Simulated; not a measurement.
Timings for Li2BeSiSe4: PBE and r²SCAN

The system is a crystal of composition Li2BeSiSe4. A run at the r²SCAN level (8 atoms, 8×8×8 k mesh) took 58 s, on 2 threads of an Arm Neoverse V1.

Cell: 8 atoms, space group I-42m, edges of 7.050 Å, angles of 136.1°, 136.1° and 63.8°, 20.78 Å³ per atom. Single points with forces, stress and bands on a path, computed with an electronic-structure code. Settings: an 8×8×8 k mesh; no spin polarisation. Each one ran with 2 threads of an Arm Neoverse V1.

Method  Basis        Gap (eV)  Pressure (GPa)  Largest force (eV/Å)  Wall time
PBE     PAW, 420 eV  1.74      1.1             0.202                 26 s
r²SCAN  PAW, 500 eV  2.18      0.0             0.003                 58 s

No cost ratio is given, since the runs differ in settings.

Starting cell: 8 atoms, space group I-42m, edges of 7.023 Å, angles of 136.3°, 136.3° and 63.6°, 20.42 Å³ per atom. Relaxation of cell and atoms, run with an electronic-structure code. Settings: plane waves to 500 eV with PAW; a 6×6×6 k mesh; no spin polarisation. r²SCAN+rVV10 took 34 s on 4 threads of an Intel Xeon 6975P-C (Granite Rapids). Result: relaxed volume 20.51 Å³/atom, gap 2.18 eV.

The r²SCAN run was launched with:
    dft run input.yaml --threads 2 --pin off --max-ram 3686MiB --backend cpu --events-out ev --progress --plain --runs-dir out

Each time is the wall time of a single run on a host shared with other jobs, which makes it rough. The times of the program are those of a development build of December 2026. Gaps are read on the k mesh, which can miss the band edges. Results belong to these settings; their convergence is not shown here.
